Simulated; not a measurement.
# What PBE and PBE0 cost for C6HO4Rh

C6HO4Rh has 12 atoms, and is taken here as neutral and with spin multiplicity 3, which need not be its ground state. A run at the PBE0-D4/def2-TZVP level (356 basis functions) needed 48 s, on 4 threads of an Arm Neoverse N1, building on an earlier run. Every run below took under five minutes.

Neighbour distances: Rh–C 1.97 to 2.08 Å, C–O 1.14 to 1.15 Å, C–C 1.23 Å, C–H 1.08 Å. Single points, computed with an electronic-structure code. Settings: def2-TZVP (356 functions); unrestricted; no search from other starts; core potential; started from an earlier run. Each one ran with 4 threads of an Arm Neoverse N1.
- LDA: 9.0 s; energy −636.48653 hartree
- PBE-D4: 18 s; energy −640.33956 hartree
- r²SCAN-D4: 41 s; energy −640.65239 hartree
- HF: 92 s; energy −637.11276 hartree
- PBE0-D4: 48 s; energy −640.25268 hartree

No ratio to PBE-D4 is drawn for r²SCAN-D4 or PBE0-D4, because of a start from an earlier run.

The PBE0-D4 run was launched with `dft run in.yaml --threads 4 --pin off --events-out ev --progress --plain --max-ram 8704MiB`.

Each time is the wall time of a single run on a host shared with other jobs, which makes it rough. The times of the program are those of a development build of December 2026. Results belong to these settings; their convergence is not shown here.
